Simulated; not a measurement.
# The cost of calculations on CrNi3

The system is a crystal of composition CrNi3. A relaxation of cell and atoms at the r²SCAN level (4 atoms, 14×14×14 k mesh) took 6.1 min, on 1 thread of an Arm Neoverse V2. Every run below took under ten minutes.

Starting cell: 4 atoms, space group Pm-3m, edges of 3.545 Å, angles of 90°, 11.13 Å³ per atom. Relaxations of cell and atoms, computed with an electronic-structure code. Further output: populations. Settings: spin-polarised.
- PBE (plane waves to 420 eV with PAW; 14×14×14 mesh; also fields on a grid): 77 s on 1 thread of an Intel Xeon 6975P-C (Granite Rapids); relaxed volume 11.20 Å³/atom, no gap, net moment 2.17 μB
- PBEsol (plane waves to 420 eV with PAW; 6×6×6 mesh): 47 s on 1 thread of an AMD EPYC 7571; relaxed volume 10.67 Å³/atom, no gap, net moment 2.20 μB
- r²SCAN (plane waves to 500 eV with PAW; 14×14×14 mesh): 6.1 min on 1 thread of an Arm Neoverse V2; relaxed volume 10.98 Å³/atom, no gap, net moment 2.21 μB

No ratio to PBE is drawn for r²SCAN, since the runs differ in hardware and settings.

The r²SCAN run was launched with `dft run input.yaml --threads 1 --pin off --max-ram 3072MiB --backend cpu --events-out ev --progress --plain --runs-dir out`.

Times are wall-clock times, each measured once on a shared host, where other jobs can slow it. The times of the program are those of a development build of December 2026. With spin, its times can include a search for a lower state. Some runs may not have reached the lowest state. Results belong to these settings; their convergence is not shown here.
